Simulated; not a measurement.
# What PBE and RPA@PBE cost for TaGe12

TaGe12 has 13 atoms, and is taken here as neutral and with spin multiplicity 2. A run at the RPA@PBE/def2-SVP level (416 basis functions) took 14 s, on one NVIDIA H100 GPU and 2 threads of an AMD EPYC 7R13 (Zen 3), building on an earlier run.

Neighbour distances: Ta–Ge 2.51 to 2.80 Å, Ge–Ge 2.41 to 2.84 Å. Single points, run with an electronic-structure code. Settings: unrestricted; no search from other starts; core potential; started from an earlier run. Hardware for each run: one NVIDIA H100 GPU and 2 threads of an AMD EPYC 7R13 (Zen 3).
- LDA (def2-TZVP, 616 functions; density fitting): 9.5 s; energy −24943.51623 hartree
- PBE-D4 (def2-TZVP, 616 functions; density fitting; also forces): 14 s; energy −24977.69852 hartree, dipole 0.93 D
- r²SCAN-D4 (def2-TZVP, 616 functions; density fitting): 18 s; energy −24981.25955 hartree
- PBE0-D4 (def2-TZVP, 616 functions; density fitting): 21 s; energy −24978.20745 hartree
- MP2 (def2-SVP, 416 functions; 108 frozen orbitals): 27 s; energy −24960.65946 hartree, correlation energy −3.03808 hartree
- RPA@PBE (def2-SVP, 416 functions; 108 frozen orbitals): 14 s; energy −24961.52376 hartree, correlation energy −4.17641 hartree

No ratio to PBE-D4/def2-TZVP is drawn for the higher levels, since the runs differ in settings. ⟨S²⟩ of the unrestricted determinant reaches 2.08, against 0.75 for a pure spin state.

The RPA@PBE/def2-SVP run was launched with `dft run in.yaml --threads 2 --pin off --events-out ev --progress --plain --max-ram 22528MiB --backend cuda --devices 0, --max-vram 18GiB`.

Times are wall-clock times, each measured once on a host shared with other jobs, which makes it rough. Other jobs may have used the GPU too. The times of the program are those of a development build of December 2026. The results hold for the settings shown, and need not be converged.
